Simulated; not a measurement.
# Timings for Y31CrN32: PBEsol and HSE06

The system is a supercell of composition Y31CrN32 with a charge of −1 per cell. A run at the HSE06 level (64 atoms, 1×1×1 shifted k mesh) needed 38 s, on one NVIDIA GB200 GPU and 8 threads of an Arm Neoverse V2. Every run below took under a minute.

Cell: 64 atoms, edges of 9.713 Å, angles of 90°, 14.32 Å³ per atom. Single point with forces, populations and analysis of states, run with an electronic-structure code. Settings: plane waves to 420 eV with PAW; a 1×1×1 shifted k mesh; no spin polarisation; symmetry off. HSE06 took 38 s on one NVIDIA GB200 GPU and 8 threads of an Arm Neoverse V2. Result: gap 0.62 eV, largest force 1.069 eV/Å.

At one k point in this cell, the results of HSE06 may be off. The forces show that the atoms are well away from equilibrium.

Starting cell: 64 atoms, edges of 9.713 Å, angles of 90°, 14.32 Å³ per atom. Its atoms' positions may differ from those above. Relaxation of the atoms, run with an electronic-structure code. Further output: populations. Settings: plane waves to 420 eV with PAW; a 1×1×1 shifted k mesh; spin-polarised; symmetry off. PBEsol took 20 s on one NVIDIA GB300 GPU and 8 threads of an Arm Neoverse V2. Result: gap 0.09 eV, net moment 2.00 μB.

The HSE06 run was launched with `dft run in.yaml --threads 8 --pin off --max-ram 118750MiB --runs-dir r --events-out ev --progress --plain --backend cuda --devices 0, --max-vram 170GiB`.

Times are wall-clock times, each measured once on a host shared with other jobs, which makes it rough. Other jobs may have used the GPU too. The program was a development build of December 2026, and later builds may differ in speed. With spin, its times can include a search for a lower state. Gaps lie between the cell's highest filled and lowest empty level on the k mesh. Results belong to these settings; their convergence is not shown here.
